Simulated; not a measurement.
# What BLYP and CCSD(T) cost for HSO3

HSO3 has 5 atoms, and is taken here as neutral and with spin multiplicity 2. A run at the CCSD(T)/def2-SVP level (65 basis functions) needed 1.6 s, on 8 threads of an Arm Neoverse V2. Every run below took under ten seconds.

Neighbour distances: S–O 1.47 to 1.66 Å, O–H 0.98 Å. Single points, run with an electronic-structure code. Settings: def2-SVP (65 functions); unrestricted. Each one ran with 8 threads of an Arm Neoverse V2.

| Method | Energy (hartree) | Correlation energy (hartree) | Wall time | Notes |
| --- | --- | --- | --- | --- |
| BLYP | −624.03958 | – | 0.40 s |  |
| SVWN5 | −621.12435 | – | 0.22 s |  |
| r²SCAN | −623.93297 | – | 0.97 s |  |
| HF | −622.25199 | – | 0.44 s |  |
| CAM-B3LYP | −623.98901 | – | 0.64 s |  |
| PBE0-D4 | −623.68712 | – | 0.50 s |  |
| ωB97M-V | −623.96870 | – | 2.0 s |  |
| B2PLYP | −623.72529 | – | 0.68 s | 8 frozen orbitals |
| MP2 | −622.94877 | −0.69678 | 0.34 s | 8 frozen orbitals |
| RPA@PBE | −623.23586 | −1.04142 | 0.65 s | 8 frozen orbitals |
| CCSD(T) | −622.97948 | −0.72749 | 1.6 s | 8 frozen orbitals |

No ratio to BLYP is drawn for the higher levels, because of different settings or searches for a lower state. MP2 gives 96 % of the correlation energy of CCSD(T).

The CCSD(T) run was launched with `dft run in.yaml --threads 8 --pin off --max-ram 17400MiB --events-out events.jsonl --progress --plain --runs-dir runs`.

Times are wall-clock times, each measured once on a shared host, where other jobs can slow it. The times of the program are those of a development build of December 2026. Unless noted, its times include a search for a lower state from other starts. The results hold for the settings shown, and need not be converged.
